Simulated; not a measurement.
# The cost of calculations on C5H9ClF2

C5H9ClF2 (SMILES FCCC(F)CCCl) has 17 atoms, and is taken here as neutral and with spin multiplicity 1. A run at the r²SCAN-D4/def2-SVP level (161 basis functions) finished in 2.1 s, on 4 threads of an Arm Neoverse V2. Every run below took under ten seconds.

Neighbour distances: C–Cl 1.78 Å, C–F 1.37 to 1.39 Å, C–C 1.52 to 1.53 Å, C–H 1.09 to 1.10 Å. Single points, run with an electronic-structure code. Hardware for each run: 4 threads of an Arm Neoverse V2.
- r²SCAN-D4 (def2-SVP, 161 functions; no search from other starts): 2.1 s; energy −855.15762 hartree
- HF (STO-3G, 53 functions): 0.20 s; energy −842.93984 hartree

No cost ratio is given, since the runs differ in settings.

The r²SCAN-D4/def2-SVP run was launched with `dft run input.yaml --threads 4 --pin off --max-ram 7830MiB --events-out events.jsonl --progress --plain --runs-dir runs`.

Each time is the wall time of a single run on a host shared with other jobs, which makes it rough. The times of the program are those of a development build of December 2026. Unless noted, its times include a search for a lower state from other starts. The results hold for the settings shown, and need not be converged.
